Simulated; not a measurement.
What PBE and CCSD(T) cost for NaMgH

NaMgH has 3 atoms, and is taken here as neutral and with spin multiplicity 5, which need not be its ground state. A run at the CCSD(T)/def2-QZVPP level (151 basis functions) finished in 14 s, on 4 threads of an Arm Neoverse V1.

Neighbour distances: Na–Mg 3.21 Å, Mg–H 1.79 Å, Na–H 2.30 Å. Single points, computed with an electronic-structure code. Settings: def2-QZVPP (151 functions); unrestricted.

Method   Energy (hartree)  Correlation energy (hartree)  Wall time  Hardware                    Notes
BLYP     −362.73225        –                             16 s       1 thread, Arm Neoverse V1
PBE      −362.49976        –                             12 s       1 thread, Arm Neoverse V1
B97M-V   −362.64780        –                             57 s       1 thread, Arm Neoverse V1
r²SCAN   −362.68905        –                             20 s       1 thread, Arm Neoverse V1
HF       −361.86667        –                             9.5 s      1 thread, Arm Neoverse V1
B3LYP    −362.76593        –                             15 s       1 thread, Arm Neoverse V1
PBE0     −362.53419        –                             14 s       1 thread, Arm Neoverse V1
ωB97M-V  −362.68174        –                             50 s       1 thread, Arm Neoverse V1
B2PLYP   −362.49261        –                             16 s       1 thread, Arm Neoverse V1   10 frozen orbitals
CCSD(T)  −361.88671        −0.02002                      14 s       4 threads, Arm Neoverse V1  10 frozen orbitals

No ratio to PBE is drawn for the higher levels, because of different hardware or searches for a lower state.

The CCSD(T) run was launched with:
    dft run in.yaml --threads 4 --pin off --events-out ev --progress --plain --max-ram 9574MiB

Times are wall-clock times, each measured once on a host shared with other jobs, which makes it rough. The program was a development build of December 2026, and later builds may differ in speed. Unless noted, its times include a search for a lower state from other starts. The results hold for the settings shown, and need not be converged.
